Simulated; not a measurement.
# The cost of calculations on CH3AsCuN

CH3AsCuN has 7 atoms, and is taken here with a charge of +1 and with spin multiplicity 2. A run at the PBE0-D4/def2-TZVP level (173 basis functions) took 14 s, on 4 threads of an Arm Neoverse V2, building on an earlier run. Every run below took under a minute.

Neighbour distances: Cu–As 2.33 Å, Cu–C 1.87 Å, C–N 1.17 Å, As–H 1.51 Å. Single points, run with an electronic-structure code. Settings: def2-TZVP (173 functions); unrestricted; no search from other starts; started from an earlier run. Hardware for each run: 4 threads of an Arm Neoverse V2.
- PBE-D4: 3.6 s; energy −3970.06894 hartree
- r²SCAN-D4: 10 s; energy −3970.68203 hartree
- PBE0-D4: 14 s; energy −3970.11871 hartree

No ratio to PBE-D4 is drawn for r²SCAN-D4 or PBE0-D4, because of a start from an earlier run.

The PBE0-D4 run was launched with `dft run in.yaml --threads 4 --pin off --events-out ev --progress --plain --max-ram 3916MiB`.

Times are wall-clock times, each measured once on a shared host, where other jobs can slow it. The times of the program are those of a development build of December 2026. The results hold for the settings shown, and need not be converged.
